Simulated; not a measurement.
# CuSi15C16: results and run times by method

The system is a supercell of composition CuSi15C16 with a charge of +2 per cell. A run at the HSE06 level (32 atoms, 1×1×1 shifted k mesh) finished in 16 s, on 8 threads of an AMD EPYC 9R45 (Zen 5), building on an earlier run. Every run below took under a minute.

Cell: 32 atoms, edges of 7.586 Å, angles of 109.5°, 10.50 Å³ per atom. Single points with forces, run with an electronic-structure code. Settings: a 1×1×1 shifted k mesh; spin-polarised; total moment held. Each run used 8 threads of an AMD EPYC 9R45 (Zen 5).

| Method | Basis | Gap (eV) | Largest force (eV/Å) | Net moment (μB) | Wall time | Notes |
| --- | --- | --- | --- | --- | --- | --- |
| PBE | PAW (an earlier set), 550 eV | 0.13 | 0.019 | 1.00 | 2.2 s |  |
| r²SCAN | PAW (an earlier set), 500 eV | 0.26 | 0.055 | 1.00 | 3.1 s |  |
| HSE06 | PAW (an earlier set), 420 eV | – | 0.216 | – | 16 s | started from an earlier run; also populations, field gradients and analysis of states |

No ratio to PBE is drawn for r²SCAN or HSE06, since the runs differ in settings. At one k point in this cell, the results of HSE06 may be off.

The HSE06 run was launched with `dft run input.yaml --threads 8 --pin off --max-ram 18841MiB --backend cpu --events-out ev --progress --plain --runs-dir out`.

Times are wall-clock times, each measured once on a host shared with other jobs, which makes it rough. The program was a development build of December 2026, and later builds may differ in speed. With spin, its times can include a search for a lower state. Gaps lie between the cell's highest filled and lowest empty level on the k mesh. The 1×1×1 mesh is coarse, and a denser one would cost more. Results belong to these settings; their convergence is not shown here.
